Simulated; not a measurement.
# CH3FGa at 3 levels of theory: results, times and hardware

CH3FGa has 6 atoms, and is taken here with a charge of −1 and with spin multiplicity 3, which need not be its ground state. A run at the CCSD(T)/def2-SVPD level (105 basis functions) took 50 s, on 1 thread of an Intel Xeon Platinum 8259CL (Cascade Lake). Every run below took under a minute.

Neighbour distances: Ga–F 1.87 Å, Ga–C 2.04 Å, C–H 1.10 Å. Single points, run with an electronic-structure code. Settings: unrestricted. Each one ran with 1 thread of an Intel Xeon Platinum 8259CL (Cascade Lake).

| Method | Basis | Energy (hartree) | Correlation energy (hartree) | Wall time | Notes |
| --- | --- | --- | --- | --- | --- |
| MP2 | def2-TZVPPD (182 functions) | −2063.01968 | −0.65053 | 22 s | 11 frozen orbitals |
| CCSD(T) | def2-SVPD (105 functions) | −2062.54475 | −0.58639 | 50 s | 11 frozen orbitals |

No ratio is drawn from the two times, since the runs differ in settings.

Another geometry was used too. Neighbour distances: Ga–F 1.90 Å, Ga–C 2.09 Å, C–H 1.11 Å. Single point, computed with an electronic-structure code. Settings: def2-TZVPD (158 functions); unrestricted. PBE0 took 9.9 s on 1 thread of an Intel Xeon Platinum 8259CL (Cascade Lake). Result: energy −2064.27188 hartree.

The CCSD(T)/def2-SVPD run was launched with `dft run input.yaml --threads 1 --pin off --max-ram 2610MiB --events-out events.jsonl --progress --plain --runs-dir runs`.

Times are wall-clock times, each measured once on a shared host, where other jobs can slow it. The times of the program are those of a development build of December 2026. Unless noted, its times include a search for a lower state from other starts. The results hold for the settings shown, and need not be converged.
